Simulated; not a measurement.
# Timings for YTlO2: PBE and r²SCAN

The system is a crystal of composition YTlO2. A run at the r²SCAN level (8 atoms, 8×8×2 k mesh) took 14 s, on 2 threads of an Arm Neoverse V2. Every run below took under five minutes.

Cell: 8 atoms, space group P4/nmm, edges of 3.321, 3.321 and 12.801 Å, angles of 90°, 17.65 Å³ per atom. Single points with forces, stress and bands on a path, computed with an electronic-structure code. Settings: an 8×8×2 k mesh; no spin polarisation. Hardware for each run: 2 threads of an Arm Neoverse V2.

| Method | Basis | Gap (eV) | Pressure (GPa) | Largest force (eV/Å) | Wall time |
| --- | --- | --- | --- | --- | --- |
| PBE | PAW, 420 eV | 0.53 | 2.3 | 0.124 | 5.3 s |
| r²SCAN | PAW, 500 eV | 0.88 | 0.0 | 0.001 | 14 s |

No ratio is drawn from the two times, since the runs differ in settings.

Starting cell: 8 atoms, space group P4/nmm, edges of 3.297, 3.297 and 12.536 Å, angles of 90°, 17.03 Å³ per atom. Relaxation of cell and atoms, run with an electronic-structure code. Further output: fields on a grid. Settings: plane waves to 500 eV with PAW; an 8×8×2 k mesh; no spin polarisation. r²SCAN+rVV10 took 1.8 min on 4 threads of an Intel Xeon at 2.5 GHz (Skylake/Cascade Lake). Result: relaxed volume 17.16 Å³/atom, gap 0.68 eV.

The r²SCAN run was launched with `dft run input.yaml --threads 2 --pin off --max-ram 3686MiB --backend cpu --events-out ev --progress --plain --runs-dir out`.

Times are wall-clock times, each measured once on a host shared with other jobs, which makes it rough. The program was a development build of December 2026, and later builds may differ in speed. Gaps are read on the k mesh, which can miss the band edges. The results hold for the settings shown, and need not be converged.
